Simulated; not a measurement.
CH6NPS at 12 levels of theory: results, times and hardware

CH6NPS (SMILES NCSP) has 10 atoms, and is taken here as neutral and with spin multiplicity 1. A run at the CCSD(T)/def2-TZVPP level (230 basis functions) finished in 2.3 min, on 2 threads of an Arm Neoverse V1.

Neighbour distances include: P–S 2.10 Å, C–S 1.86 Å, C–N 1.42 Å, P–H 1.42 Å. Single points, computed with an electronic-structure code. Hardware for each run: 2 threads of an Arm Neoverse V1.

Method        Basis                       Energy (hartree)  Correlation energy (hartree)  HOMO–LUMO gap (eV)  Dipole (D)  Wall time  Notes
LDA           def2-TZVPP (230 functions)  −832.60471        –                             4.33                –           1.9 s
revPBE-D4     def2-TZVPP (230 functions)  −835.93883        –                             4.46                –           3.1 s
B97M-V        def2-TZVPP (230 functions)  −835.87897        –                             5.05                –           15 s
r²SCAN-D4     def2-TZVPP (230 functions)  −835.96953        –                             4.94                0.67        7.5 s      also forces
HF            def2-TZVPP (230 functions)  −834.13888        –                             –                   0.74        27 s       also forces
CAM-B3LYP-D4  def2-TZVPP (230 functions)  −836.05073        –                             8.98                –           5.5 s
HSE06-D4      def2-TZVPP (230 functions)  −835.68383        –                             5.81                –           4.7 s
PBE0-D4       def2-TZVPP (230 functions)  −835.70404        –                             6.59                –           4.5 s
PBE-QIDH      def2-TZVPP (230 functions)  −835.51038        –                             –                   –           8.0 s      12 frozen orbitals
MP2           def2-QZVPP (434 functions)  −834.94478        −0.77993                      –                   –           31 s       12 frozen orbitals
RPA@PBE       def2-TZVPP (230 functions)  −835.31209        −1.22526                      –                   –           7.5 s      12 frozen orbitals
CCSD(T)       def2-TZVPP (230 functions)  −834.94806        −0.80918                      –                   –           2.3 min    12 frozen orbitals

With matching settings and hardware, PBE-QIDH/def2-TZVPP took about 4.2 times as long as LDA/def2-TZVPP, RPA@PBE/def2-TZVPP about 4.0 times and CCSD(T)/def2-TZVPP about 72 times. No ratio to LDA/def2-TZVPP is drawn for r²SCAN-D4/def2-TZVPP or MP2/def2-QZVPP, since the runs differ in settings.

The CCSD(T)/def2-TZVPP run was launched with:
    dft run in.yaml --threads 2 --pin off --events-out ev --progress --plain --max-ram 4352MiB

Times are wall-clock times, each measured once on a shared host, where other jobs can slow it. The times of the program are those of a development build of December 2026. Unless noted, its times include a search for a lower state from other starts. Results belong to these settings; their convergence is not shown here.
